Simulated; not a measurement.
# What HF and r²SCAN cost for C2H8GeO

C2H8GeO has 12 atoms, and is taken here as neutral and with spin multiplicity 1. A run at the r²SCAN-D4/def2-SVP level (114 basis functions) needed 2.3 s, on 2 threads of an AMD EPYC 7R43 (Zen 3). Every run below took under ten seconds.

Neighbour distances include: Ge–C 2.03 Å, C–O 1.41 Å, Ge–H 1.67 Å, O–H 0.96 Å. No bond of normal length joins CH4O and CH4Ge, which come within 2.40 Å. Single points, run with an electronic-structure code. Each run used 2 threads of an AMD EPYC 7R43 (Zen 3).
- r²SCAN-D4 (def2-SVP, 114 functions; no search from other starts): 2.3 s; energy −2232.72879 hartree
- HF (STO-3G, 41 functions): 0.37 s; energy −2204.98603 hartree

No cost ratio is given, since the runs differ in settings.

The r²SCAN-D4/def2-SVP run was launched with `dft run input.yaml --threads 2 --pin off --max-ram 4350MiB --events-out events.jsonl --progress --plain --runs-dir runs`.

Times are wall-clock times, each measured once on a shared host, where other jobs can slow it. The program was a development build of December 2026, and later builds may differ in speed. Unless noted, its times include a search for a lower state from other starts. The results hold for the settings shown, and need not be converged.
